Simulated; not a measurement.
# C2H5AlLi: results and run times by method

C2H5AlLi has 9 atoms, and is taken here as neutral and with spin multiplicity 2. A run at the r²SCAN-D4/def2-SVP level (80 basis functions) took 2.3 s, on 2 threads of an Intel Xeon at 2.7 GHz. Every run below took under ten seconds.

Neighbour distances include: Al–C 1.98 to 2.07 Å, Li–Al 2.93 Å, C–C 1.49 Å, Li–C 1.94 Å. Single points, computed with an electronic-structure code. Settings: unrestricted. Each run used 2 threads of an Intel Xeon at 2.7 GHz.

| Method | Basis | Energy (hartree) | Wall time | Notes |
| --- | --- | --- | --- | --- |
| r²SCAN-D4 | def2-SVP (80 functions) | −328.87368 | 2.3 s | no search from other starts |
| HF | STO-3G (29 functions) | −323.95829 | 0.63 s |  |

No cost ratio is given, since the runs differ in settings.

The r²SCAN-D4/def2-SVP run was launched with `dft run input.yaml --threads 2 --pin off --max-ram 4350MiB --events-out events.jsonl --progress --plain --runs-dir runs`.

Each time is the wall time of a single run on a shared host, where other jobs can slow it. The program was a development build of December 2026, and later builds may differ in speed. Unless noted, its times include a search for a lower state from other starts. The results hold for the settings shown, and need not be converged.
